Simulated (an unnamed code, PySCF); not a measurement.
# The cost of calculations on C3H5NO

C3H5NO (SMILES C=CC(N)=O) has 10 atoms, and is taken here as neutral and with spin multiplicity 1. An NMR calculation at the B3LYP/pcSseg-2 level (250 basis functions) finished in PySCF, on 1 thread of an Arm Neoverse N1.

Neighbour distances include: C–O 1.21 Å, C–N 1.36 Å, C–C 1.32 to 1.49 Å, N–H 1.00 Å. Single points, run with the unnamed code. Settings: def2-SVP (95 functions). Hardware for each run: 1 thread of an AMD EPYC 7R43 (Zen 3).

| Method | Energy (hartree) | Correlation energy (hartree) | HOMO–LUMO gap (eV) | Wall time | Notes |
| --- | --- | --- | --- | --- | --- |
| BLYP | −247.02928 | – | 3.77 | 5.4 s |  |
| PBE | −246.81971 | – | 3.74 | 5.7 s |  |
| r²SCAN | −246.97376 | – | 4.22 | 8.7 s |  |
| HF | −245.63978 | – | 13.67 | 2.6 s |  |
| HSE06 | −246.82001 | – | 5.61 | 6.3 s |  |
| PBE0 | −246.83256 | – | 6.41 | 6.0 s |  |
| ωB97M-V | −247.01442 | – | 11.09 | 41 s |  |
| B2PLYP | −246.86218 | – | – | 9.6 s | 5 frozen orbitals |
| MP2 | −246.37697 | −0.73719 | – | 3.9 s | 5 frozen orbitals |
| RPA@PBE | −246.75243 | −1.15691 | – | 9.6 s | 5 frozen orbitals |
| CCSD(T) | −246.43994 | −0.80016 | – | 29 s | 5 frozen orbitals |

On like hardware and at like settings, B2PLYP took about 1.7 times as long as PBE, MP2 about 0.68 times and RPA@PBE about 1.7 times. A ratio under one can come from fewer iterations or a quieter host. No ratio to PBE is drawn for CCSD(T), since the runs differ in settings. MP2 gives 92 % of the correlation energy of CCSD(T).

Another geometry was used too. Neighbour distances include: C–O 1.21 Å, C–N 1.36 Å, C–C 1.33 to 1.50 Å, N–H 1.01 Å. NMR calculations, run with PySCF 2.14.0 (with in-house routines). Settings: pcSseg-2 (250 functions); density fitting. Each one ran with 1 thread of an Arm Neoverse N1.

| Method | Mean C shielding (ppm) | Mean H shielding (ppm) | HOMO–LUMO gap (eV) |
| --- | --- | --- | --- |
| PBE | 31.7 | 25.50 | 3.77 |
| B3LYP | 28.9 | 25.71 | 5.88 |

The CCSD(T)/def2-SVP run was launched with `dft run molecule.yaml --threads 1 --pin off --max-ram 3480MiB --events-out events.jsonl --progress --plain --runs-dir runs`.

Each time is the wall time of a single run on a host shared with other jobs, which makes it rough. The unnamed code was a development build of December 2026, and later builds may differ in speed. Unless noted, its times include a search for a lower state from other starts. Results belong to these settings; their convergence is not shown here.
